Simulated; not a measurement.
# Timings for CH6NS: PBE, CCSD(T) and more

CH6NS has 9 atoms, and is taken here with a charge of +1 and with spin multiplicity 1. A run at the CCSD(T)/def2-TZVPP level (188 basis functions) finished in 12 s, on 2 threads of an AMD EPYC 9B45 (Zen 5). Every run below took under a minute.

Neighbour distances include: C–S 1.78 Å, C–N 1.52 Å, S–H 1.34 Å, N–H 1.02 Å. Single points, computed with an electronic-structure code. Settings: def2-TZVPP (188 functions). Hardware for each run: 2 threads of an AMD EPYC 9B45 (Zen 5).

| Method | Energy (hartree) | Correlation energy (hartree) | HOMO–LUMO gap (eV) | Wall time | Notes |
| --- | --- | --- | --- | --- | --- |
| PBE-D4 | −494.16021 | – | – | 0.75 s |  |
| r²SCAN-D4 | −494.36809 | – | – | 1.3 s |  |
| B3LYP-D4 | −494.48222 | – | – | 1.1 s |  |
| PBE0-D4 | −494.20481 | – | 7.20 | 1.0 s |  |
| ωB97M-V | −494.37668 | – | – | 2.5 s |  |
| CCSD(T) | −493.78645 | −0.63034 | – | 12 s | 7 frozen orbitals |

On like hardware and at like settings, ωB97M-V took about 1.9 times as long as r²SCAN-D4, and CCSD(T) about 8.9 times.

The CCSD(T) run was launched with `dft run in.yaml --threads 2 --pin off --events-out ev --progress --plain --max-ram 4352MiB`.

Each time is the wall time of a single run on a host shared with other jobs, which makes it rough. The times of the program are those of a development build of December 2026. Unless noted, its times include a search for a lower state from other starts. The results hold for the settings shown, and need not be converged.
